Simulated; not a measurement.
# HfSiH3OCl3 at 8 levels of theory: results, times and hardware

HfSiH3OCl3 has 9 atoms, and is taken here with a charge of +1 and with spin multiplicity 2. A run at the CCSD(T)/def2-TZVPP level (297 basis functions) needed 52 s, on one NVIDIA H100 GPU and 2 threads of an AMD EPYC 7R13 (Zen 3). Every run below took under a minute.

Neighbour distances include: Hf–Cl 2.33 Å, Hf–Si 3.55 Å, Hf–O 1.90 Å, Si–O 1.65 Å. Single points, computed with an electronic-structure code. Settings: unrestricted; core potential. Each run used one NVIDIA H100 GPU and 2 threads of an AMD EPYC 7R13 (Zen 3).

| Method | Basis | Energy (hartree) | Correlation energy (hartree) | Wall time | Notes |
| --- | --- | --- | --- | --- | --- |
| PBE-D4 | def2-TZVPP (297 functions) | −1794.44209 | – | 23 s |  |
| r²SCAN-D4 | def2-TZVPP (297 functions) | −1795.08072 | – | 39 s |  |
| B3LYP-D4 | def2-TZVPP (297 functions) | −1795.29365 | – | 30 s |  |
| PBE0-D4 | def2-TZVPP (297 functions) | −1794.52355 | – | 20 s |  |
| ωB97M-V | def2-TZVPP (297 functions) | −1794.97689 | – | 49 s |  |
| B2PLYP | def2-TZVPP (297 functions) | −1794.52414 | – | 21 s | 21 frozen orbitals |
| MP2 | def2-QZVPP (508 functions) | −1792.95308 | −1.31113 | 45 s | 21 frozen orbitals |
| CCSD(T) | def2-TZVPP (297 functions) | −1792.91336 | −1.32400 | 52 s | 21 frozen orbitals |

No ratio to PBE-D4/def2-TZVPP is drawn for the higher levels, because of different settings or searches for a lower state. The T1 diagnostic reaches 0.057, so coupled cluster is less dependable here than usual.

The CCSD(T)/def2-TZVPP run was launched with `dft run in.yaml --threads 2 --pin off --events-out ev --progress --plain --max-ram 32768MiB --backend cuda --devices 0, --max-vram 18GiB`.

Times are wall-clock times, each measured once on a host shared with other jobs, which makes it rough. Other jobs may have used the GPU too. The times of the program are those of a development build of December 2026. Unless noted, its times include a search for a lower state from other starts. The results hold for the settings shown, and need not be converged.
